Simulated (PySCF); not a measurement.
# C4H8OSSi2 at 2 levels of theory: results, times and hardware

C4H8OSSi2 (SMILES [SiH3]O[SiH2]c1cccs1) has 16 atoms, and is taken here as neutral and with spin multiplicity 1. A TDDFT calculation at the PBE0/def2-SVPD level (242 basis functions) needed 69 s in PySCF, on 1 thread of an Intel Xeon Platinum 8259CL (Cascade Lake). Every run below took under five minutes.

Neighbour distances include: Si–O 1.62 Å, C–S 1.72 to 1.74 Å, Si–C 1.87 Å, C–C 1.36 to 1.41 Å. TDDFT calculations with polarisability, computed with PySCF 2.14.0 (with in-house routines). Settings: density fitting. Hardware for each run: 1 thread of an Intel Xeon Platinum 8259CL (Cascade Lake).

| Method | Basis | Lowest singlet excitation (eV) | HOMO–LUMO gap (eV) | Wall time | Notes |
| --- | --- | --- | --- | --- | --- |
| PBE0 | def2-SVPD (242 functions) | 5.56 | 6.23 | 69 s | 6 singlets and 2 triplets; also fields on a grid |
| ωB97X-D | 6-31G (100 functions) | 5.91 | 10.00 | 25 s | 6 singlets and 2 triplets; continuum solvent, chloroform |

No cost ratio is given, since the runs differ in settings.

Times are wall-clock times, each measured once on a host shared with other jobs, which makes it rough. Results belong to these settings; their convergence is not shown here.
